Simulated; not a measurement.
# What HF and r²SCAN cost for CH2NaOSi

CH2NaOSi has 6 atoms, and is taken here with a charge of −1 and with spin multiplicity 1. A run at the r²SCAN-D4/def2-SVPD level (101 basis functions) finished in 1.8 s, on 2 threads of an Arm Neoverse V2. Every run below took under ten seconds.

Neighbour distances include: Na–Si 2.71 Å, Si–C 1.79 Å, Na–O 2.09 Å, Na–C 2.66 Å. Single points, computed with an electronic-structure code. Each run used 2 threads of an Arm Neoverse V2.
- r²SCAN-D4 (def2-SVPD, 101 functions; no search from other starts): 1.8 s; energy −565.89020 hartree
- HF (STO-3G, 30 functions): 0.14 s; energy −557.47932 hartree

No cost ratio is given, since the runs differ in settings.

The r²SCAN-D4/def2-SVPD run was launched with `dft run input.yaml --threads 2 --pin off --max-ram 4350MiB --events-out events.jsonl --progress --plain --runs-dir runs`.

Each time is the wall time of a single run on a shared host, where other jobs can slow it. The program was a development build of December 2026, and later builds may differ in speed. Unless noted, its times include a search for a lower state from other starts. The results hold for the settings shown, and need not be converged.
